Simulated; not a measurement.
What PBE and CCSDT(Q) cost for P2H4

P2H4 has 6 atoms, and is taken here with a charge of +1 and with spin multiplicity 4, which need not be its ground state. A run at the CCSDT(Q)/cc-pVDZ level (56 basis functions) needed 4.9 min, on 1 thread of an Intel Xeon at 2.5 GHz.

Neighbour distances: P–H 1.42 to 1.43 Å. No bond of normal length joins PH2 and PH2, which come within 3.02 Å. Single points, run with an electronic-structure code. Settings: cc-pVDZ (56 functions); unrestricted. Hardware for each run: 1 thread of an Intel Xeon at 2.5 GHz.

Method    Energy (hartree)  Correlation energy (hartree)  Wall time  Notes
PBE       −684.30987        –                             6.5 s
B97M-V    −684.45488        –                             17 s
r²SCAN    −684.58260        –                             8.5 s      also forces
HF        −683.39011        –                             3.1 s
B3LYP     −684.67366        –                             6.5 s
BHLYP     −684.62632        –                             5.5 s
PBE0      −684.37025        –                             6.0 s      also forces
B2PLYP    −684.35687        –                             6.5 s      10 frozen orbitals
RPA@PBE   −683.79598        −0.43752                      9.5 s      10 frozen orbitals
CCSD(T)   −683.64188        −0.25177                      24 s       10 frozen orbitals; also forces
CCSDT(Q)  −683.64376        −0.25365                      4.9 min    10 frozen orbitals

No ratio to PBE is drawn for the higher levels, because of different settings or searches for a lower state. CCSDT(Q) lies 1.88 millihartree below CCSD(T).

The CCSDT(Q) run was launched with:
    dft run in.yaml --threads 1 --pin off --events-out ev --progress --plain --max-ram 2393MiB

Each time is the wall time of a single run on a shared host, where other jobs can slow it. The program was a development build of December 2026, and later builds may differ in speed. Unless noted, its times include a search for a lower state from other starts. The results hold for the settings shown, and need not be converged.
